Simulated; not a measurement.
# Timings for SiNSeF: r²SCAN, CCSD(T) and more

SiNSeF (SMILES F[Si]#[N+][Se-]) has 4 atoms, and is taken here as neutral and with spin multiplicity 1. A run at the CCSD(T)/def2-TZVPP level (152 basis functions) needed 2.1 min, on 1 thread of an Intel Xeon at 2.5 GHz (Skylake/Cascade Lake). Every run below took under five minutes.

Neighbour distances: N–Se 1.68 Å, Si–F 1.64 Å, Si–N 1.69 Å. Single points, run with an electronic-structure code. Hardware for each run: 1 thread of an Intel Xeon at 2.5 GHz (Skylake/Cascade Lake).
- PBE0 (def2-TZVPD, 177 functions; also forces): 19 s; energy −2845.13829 hartree, HOMO–LUMO gap 1.84 eV, dipole 1.68 D
- CCSD(T) (def2-TZVPP, 152 functions; 16 frozen orbitals): 2.1 min; energy −2843.57279 hartree, correlation energy −0.86267 hartree

No cost ratio is given, since the runs differ in settings.

Another geometry was used too. Neighbour distances: N–Se 1.70 Å, Si–F 1.62 Å, Si–N 1.65 Å. Single point, computed with an electronic-structure code. Settings: def2-SVP (78 functions); no search from other starts. r²SCAN-D4 took 4.2 s on 1 thread of an Intel Xeon at 2.5 GHz (Skylake/Cascade Lake). Result: energy −2845.00560 hartree.

The CCSD(T)/def2-TZVPP run was launched with `dft run input.yaml --threads 1 --pin off --max-ram 2610MiB --events-out events.jsonl --progress --plain --runs-dir runs`.

Each time is the wall time of a single run on a host shared with other jobs, which makes it rough. The times of the program are those of a development build of December 2026. Unless noted, its times include a search for a lower state from other starts. Results belong to these settings; their convergence is not shown here.
